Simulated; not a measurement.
The cost of calculations on C2H5FGeO

C2H5FGeO has 10 atoms, and is taken here as neutral and with spin multiplicity 1. A run at the CCSD(T)/def2-TZVPP level (242 basis functions) took 4.4 min, on 4 threads of an Arm Neoverse V1. Every run below took under five minutes.

Neighbour distances include: Ge–F 1.74 Å, Ge–O 1.79 Å, Ge–C 1.95 to 2.36 Å, C–O 1.44 Å. Single points, run with an electronic-structure code. Each run used 4 threads of an Arm Neoverse V1.

Method     Basis                       Energy (hartree)  Correlation energy (hartree)  HOMO–LUMO gap (eV)  Dipole (D)  Wall time  Notes
PBE-D4     def2-TZVPP (242 functions)  −2330.84264       –                             5.65                2.84        2.9 s      also forces
r²SCAN-D4  def2-TZVPP (242 functions)  −2331.30012       –                             6.28                2.93        6.0 s      also forces
PBE0-D4    def2-TZVPP (242 functions)  −2330.90496       –                             8.10                –           3.7 s
ωB97M-V    def2-TZVPP (242 functions)  −2331.23077       –                             12.29               3.00        14 s       also forces
ωB97X-V    def2-TZVPP (242 functions)  −2331.16333       –                             12.63               –           9.0 s
B2PLYP     def2-TZVPP (242 functions)  −2330.89122       –                             –                   –           6.5 s      13 frozen orbitals
MP2        def2-QZVPP (467 functions)  −2329.91214       −1.40376                      –                   –           28 s       13 frozen orbitals
CCSD(T)    def2-TZVPP (242 functions)  −2329.58914       −1.13498                      –                   –           4.4 min    13 frozen orbitals

On like hardware and at like settings, r²SCAN-D4/def2-TZVPP took about 2.1 times as long as PBE-D4/def2-TZVPP, and ωB97M-V/def2-TZVPP about 4.6 times. No ratio to PBE-D4/def2-TZVPP is drawn for the other higher levels, since the runs differ in settings.

The CCSD(T)/def2-TZVPP run was launched with:
    dft run in.yaml --threads 4 --pin off --events-out ev --progress --plain --max-ram 10444MiB

Each time is the wall time of a single run on a host shared with other jobs, which makes it rough. The times of the program are those of a development build of December 2026. Unless noted, its times include a search for a lower state from other starts. Results belong to these settings; their convergence is not shown here.
